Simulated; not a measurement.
# Timings for C3H7FGe: PBE, CCSD(T) and more

C3H7FGe (SMILES C=[CH][GeH2][CH2]F) has 12 atoms, and is taken here as neutral and with spin multiplicity 1. A run at the CCSD(T)/def2-TZVPP level (270 basis functions) finished in 5.8 min, on 4 threads of an Arm Neoverse V1. Every run below took under ten minutes.

Neighbour distances include: Ge–C 1.94 to 1.98 Å, C–F 1.39 Å, C–C 1.33 Å, Ge–H 1.54 Å. Single points, run with an electronic-structure code. Each run used 4 threads of an Arm Neoverse V1.

| Method | Basis | Energy (hartree) | Correlation energy (hartree) | HOMO–LUMO gap (eV) | Dipole (D) | Wall time | Notes |
| --- | --- | --- | --- | --- | --- | --- | --- |
| PBE-D4 | def2-TZVPP (270 functions) | −2294.85116 | – | 5.21 | 1.31 | 2.9 s | also forces |
| r²SCAN-D4 | def2-TZVPP (270 functions) | −2295.29738 | – | 5.67 | 1.40 | 5.5 s | also forces |
| PBE0-D4 | def2-TZVPP (270 functions) | −2294.92189 | – | 7.43 | – | 3.7 s |  |
| ωB97M-V | def2-TZVPP (270 functions) | −2295.21258 | – | 11.72 | 1.49 | 14 s | also forces |
| ωB97X-V | def2-TZVPP (270 functions) | −2295.16419 | – | 11.97 | – | 9.0 s |  |
| B2PLYP | def2-TZVPP (270 functions) | −2294.88775 | – | – | – | 7.0 s | 13 frozen orbitals |
| MP2 | def2-QZVPP (527 functions) | −2293.90824 | −1.32504 | – | – | 32 s | 13 frozen orbitals |
| CCSD(T) | def2-TZVPP (270 functions) | −2293.61513 | −1.08338 | – | – | 5.8 min | 13 frozen orbitals |

With matching settings and hardware, r²SCAN-D4/def2-TZVPP took about 1.9 times as long as PBE-D4/def2-TZVPP, and ωB97M-V/def2-TZVPP about 4.7 times. No ratio to PBE-D4/def2-TZVPP is drawn for the other higher levels, since the runs differ in settings.

The CCSD(T)/def2-TZVPP run was launched with `dft run in.yaml --threads 4 --pin off --events-out ev --progress --plain --max-ram 10444MiB`.

Times are wall-clock times, each measured once on a shared host, where other jobs can slow it. The times of the program are those of a development build of December 2026. Unless noted, its times include a search for a lower state from other starts. Results belong to these settings; their convergence is not shown here.
